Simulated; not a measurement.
# PF2 at 9 levels of theory: results, times and hardware

PF2 has 3 atoms, and is taken here as neutral and with spin multiplicity 6, which need not be its ground state. A run at the CCSD(T)/def2-QZVPP level (184 basis functions) finished in 8.3 min, on 4 threads of an Arm Neoverse V2.

Neighbour distances: P–F 1.64 Å. Single points, run with an electronic-structure code. Settings: unrestricted.

| Method | Basis | Energy (hartree) | Correlation energy (hartree) | Wall time | Hardware | Notes |
| --- | --- | --- | --- | --- | --- | --- |
| PBE | cc-pVDZ (46 functions) | −540.10897 | – | 3.0 s | 1 thread, Arm Neoverse V1 |  |
| r²SCAN | cc-pVDZ (46 functions) | −540.33961 | – | 11 s | 1 thread, Arm Neoverse V1 |  |
| HF | cc-pVDZ (46 functions) | −539.05337 | – | 0.84 s | 1 thread, Arm Neoverse V1 |  |
| B3LYP | cc-pVDZ (46 functions) | −540.43694 | – | 2.0 s | 1 thread, Arm Neoverse V1 |  |
| PBE0 | cc-pVDZ (46 functions) | −540.11178 | – | 2.2 s | 1 thread, Arm Neoverse V1 |  |
| ωB97M-V | cc-pVDZ (46 functions) | −540.32506 | – | 11 s | 1 thread, Arm Neoverse V1 |  |
| B2PLYP | cc-pVDZ (46 functions) | −540.12256 | – | 4.1 s | 1 thread, Arm Neoverse V1 | 7 frozen orbitals |
| RPA@PBE | cc-pVDZ (46 functions) | −539.72210 | −0.77202 | 5.0 s | 1 thread, Arm Neoverse V1 | 7 frozen orbitals |
| CCSD(T) | cc-pVDZ (46 functions) | −539.48143 | −0.42806 | 11 s | 1 thread, Arm Neoverse V1 | 7 frozen orbitals |
| CCSD(T) | def2-TZVPP (104 functions) | −539.76383 | −0.58270 | 15 s | 1 × NVIDIA H100 + 2 threads, AMD EPYC 7R13 (Zen 3) | 7 frozen orbitals |
| CCSD(T) | def2-QZVPP (184 functions) | −539.85274 | −0.63412 | 8.3 min | 4 threads, Arm Neoverse V2 | 7 frozen orbitals |

No ratio to PBE/cc-pVDZ is drawn for the higher levels, because of different hardware or settings or searches for a lower state.

The CCSD(T)/def2-QZVPP run was launched with `dft run in.yaml --threads 4 --pin off --events-out ev --progress --plain --max-ram 9574MiB`.

Times are wall-clock times, each measured once on a shared host, where other jobs can slow it. Other jobs may have used the GPU too. The program was a development build of December 2026, and later builds may differ in speed. Unless noted, its times include a search for a lower state from other starts. The results hold for the settings shown, and need not be converged.
